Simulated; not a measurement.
Si2H6Te: results and run times by method

Si2H6Te has 9 atoms, and is taken here as neutral and with spin multiplicity 1. A run at the CCSD(T)/def2-TZVPP level (218 basis functions) finished in 47 s, on 4 threads of an Intel Xeon Platinum 8259CL (Cascade Lake), building on an earlier run.

Neighbour distances: Si–Te 2.51 Å, Si–H 1.49 Å. Single points, computed with an electronic-structure code. Settings: no search from other starts; core potential; started from an earlier run. Each one ran with 4 threads of an Intel Xeon Platinum 8259CL (Cascade Lake).

Method     Basis                       Energy (hartree)  Correlation energy (hartree)  HOMO–LUMO gap (eV)  Wall time  Notes
LDA        def2-TZVP (160 functions)   −847.89079        –                             3.89                0.85 s
PBE-D4     def2-TZVP (160 functions)   −850.34760        –                             3.96                1.2 s
r²SCAN-D4  def2-TZVP (160 functions)   −850.71101        –                             4.46                2.0 s
B3LYP-D4   def2-TZVP (160 functions)   −850.81329        –                             5.31                1.6 s
HSE06-D4   def2-TZVP (160 functions)   −850.41420        –                             4.99                2.0 s
ωB97M-V    def2-TZVP (160 functions)   −850.56790        –                             9.49                5.0 s
PBE-QIDH   def2-TZVP (160 functions)   −850.08363        –                             –                   3.1 s      14 frozen orbitals
MP2        def2-TZVP (160 functions)   −849.11926        −0.70503                      –                   1.7 s      14 frozen orbitals
RPA@PBE    def2-TZVP (160 functions)   −849.45263        −1.08662                      –                   2.5 s      14 frozen orbitals
CCSD(T)    def2-TZVPP (218 functions)  −849.18215        −0.76688                      –                   47 s       14 frozen orbitals

No ratio to PBE-D4/def2-TZVP is drawn for the higher levels, because of different settings or a start from an earlier run.

Neighbour distances at the start: Si–Te 2.52 Å, Si–H 1.50 Å. Geometry optimisations, run with an electronic-structure code. Settings: core potential. Hardware for each run: 1 thread of an Arm Neoverse V1.

Method   Basis                      Energy (hartree)  Correlation energy (hartree)  Dipole (D)  Wall time
PBE0-D4  def2-SVP (92 functions)    −850.21482        –                             0.72        37 s
MP2      def2-TZVP (160 functions)  −849.12016        −0.70576                      –           2.5 min

No ratio is drawn from the two times, since the runs differ in settings.

The CCSD(T)/def2-TZVPP run was launched with:
    dft run in.yaml --threads 4 --pin off --events-out ev --progress --plain --max-ram 3916MiB

Times are wall-clock times, each measured once on a host shared with other jobs, which makes it rough. The program was a development build of December 2026, and later builds may differ in speed. Unless noted, its times include a search for a lower state from other starts. The results hold for the settings shown, and need not be converged.
